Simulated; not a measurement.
Timings for BSiNH6ClF: PBE and PBE0

BSiNH6ClF has 11 atoms, and is taken here as neutral and with spin multiplicity 1. A geometry optimisation at the PBE0-D4/def2-SVP level (108 basis functions) took 37 s, on 2 threads of an Intel Xeon 6975P-C (Granite Rapids).

Neighbour distances at the start include: B–Cl 1.75 Å, Si–N 1.74 Å, B–F 1.31 Å, Si–H 1.49 Å. No bond of normal length joins BHClF and SiNH5, which come within 1.87 Å. Geometry optimisation, run with an electronic-structure code. Settings: def2-SVP (108 functions). PBE0-D4 took 37 s on 2 threads of an Intel Xeon 6975P-C (Granite Rapids). Result: energy −932.04097 hartree, dipole 5.62 D.

Neighbour distances at the start include: B–Cl 1.83 Å, Si–N 1.77 Å, B–F 1.32 Å, Si–H 1.50 Å. No bond of normal length joins BHClF and SiNH5, which come within 2.58 Å. Geometry optimisation, computed with an electronic-structure code. Settings: def2-SVP (108 functions). PBE-D4 took 25 s on 2 threads of an Intel Xeon Platinum 8488C (Sapphire Rapids). Result: energy −931.95508 hartree, dipole 5.34 D.

The PBE0-D4 run was launched with:
    dft run input.yaml --threads 2 --pin off --max-ram 3072MiB --backend cpu --events-out ev --progress --plain --runs-dir out

Times are wall-clock times, each measured once on a shared host, where other jobs can slow it. The times of the program are those of a development build of December 2026. Unless noted, its times include a search for a lower state from other starts. Results belong to these settings; their convergence is not shown here.
